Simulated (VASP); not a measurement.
# How long does r²SCAN take for SrY?

The system is a crystal of composition SrY. A run at the r²SCAN level (2 atoms, 7×7×4 k mesh) took 1.8 min in VASP, with 1 MPI rank on an Intel Xeon 6975P-C (Granite Rapids).

Cell: 2 atoms, space group P-6m2, edges of 3.828, 3.828 and 6.380 Å, angles of 90°, 90° and 120°, 40.48 Å³ per atom. Single points with forces and stress, computed with VASP 6.6.1. Settings: no spin polarisation.
- PBE (plane waves to 520 eV with PAW (Sr_sv, Y_sv); 8×8×4 mesh): 29 s with 1 MPI rank on an Intel Xeon Platinum 8488C (Sapphire Rapids); no gap, pressure −0.1 GPa
- revPBE (plane waves to 500 eV with PAW (Sr_sv, Y_sv); 9×9×5 mesh): 47 s with 1 MPI rank on an Intel Xeon Platinum 8259CL (Cascade Lake); no gap, pressure 0.7 GPa

No ratio is drawn from the two times, since the runs differ in hardware and settings.

Another cell: 2 atoms, space group P-6m2, edges of 3.915, 3.915 and 6.525 Å, angles of 90°, 90° and 120°, 43.32 Å³ per atom. Single point with forces and stress, run with VASP 6.6.1. Settings: plane waves to 520 eV with PAW (Sr_sv, Y_sv); a 7×7×4 k mesh; no spin polarisation. r²SCAN took 1.8 min with 1 MPI rank on an Intel Xeon 6975P-C (Granite Rapids). Result: no gap, pressure −0.3 GPa.

The time of r²SCAN includes a first step with PBE, which took 22 s.

Each step of the r²SCAN run was launched with `mpirun -np 1 vasp_std > vasp.out`.

Times are wall-clock times, each measured once on a shared host, where other jobs can slow it. Results belong to these settings; their convergence is not shown here.
